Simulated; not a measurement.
# The cost of calculations on TlGeBr3

The system is a periodic cell of composition TlGeBr3. A run at the HSE06 level (5 atoms, 4×4×4 k mesh) took 2.6 min, on 4 threads of an Arm Neoverse V2. Every run below took under five minutes.

Cell: 5 atoms, edges of 5.587, 5.587 and 5.584 Å, angles of 94.6°, 94.6° and 85.3°, 34.54 Å³ per atom. Single points with forces, stress and bands on a path, run with an electronic-structure code. Settings: no spin polarisation. Hardware for each run: 4 threads of an Arm Neoverse V2.

| Method | Basis | k mesh | Gap (eV) | Pressure (GPa) | Largest force (eV/Å) | Wall time | Notes |
| --- | --- | --- | --- | --- | --- | --- | --- |
| PBE | PAW, 420 eV | 6×6×6 | 1.00 | 1.5 | 0.292 | 13 s |  |
| r²SCAN | PAW, 500 eV | 6×6×6 | 1.22 | 0.6 | 0.040 | 24 s | also fields on a grid |
| HSE06 | PAW, 420 eV | 4×4×4 | 1.52 | 1.1 | 0.024 | 2.6 min |  |
| PBE0 | PAW, 420 eV | 4×4×4 | 2.15 | 1.1 | 0.030 | 2.5 min |  |

No ratio to PBE is drawn for r²SCAN, HSE06 or PBE0, since the runs differ in settings.

Starting cell: 5 atoms, edges of 5.553, 5.553 and 5.550 Å, angles of 92.5°, 92.5° and 87.4°, 34.13 Å³ per atom. Relaxations of cell and atoms, computed with an electronic-structure code. Settings: a 4×4×4 k mesh; no spin polarisation. Hardware for each run: 4 threads of an Arm Neoverse V2.

| Method | Basis | Relaxed volume (Å³/atom) | Gap (eV) | Wall time |
| --- | --- | --- | --- | --- |
| PBE-D4 | PAW, 420 eV | 35.28 | 1.18 | 40 s |
| r²SCAN+rVV10 | PAW, 500 eV | 34.54 | 1.20 | 91 s |

No cost ratio is given, since the runs differ in settings.

The HSE06 run was launched with `dft run input.yaml --threads 4 --pin off --max-ram 5529MiB --backend cpu --events-out ev --progress --plain --runs-dir out`.

Times are wall-clock times, each measured once on a host shared with other jobs, which makes it rough. The program was a development build of December 2026, and later builds may differ in speed. Gaps are read on the k mesh, which can miss the band edges. Results belong to these settings; their convergence is not shown here.
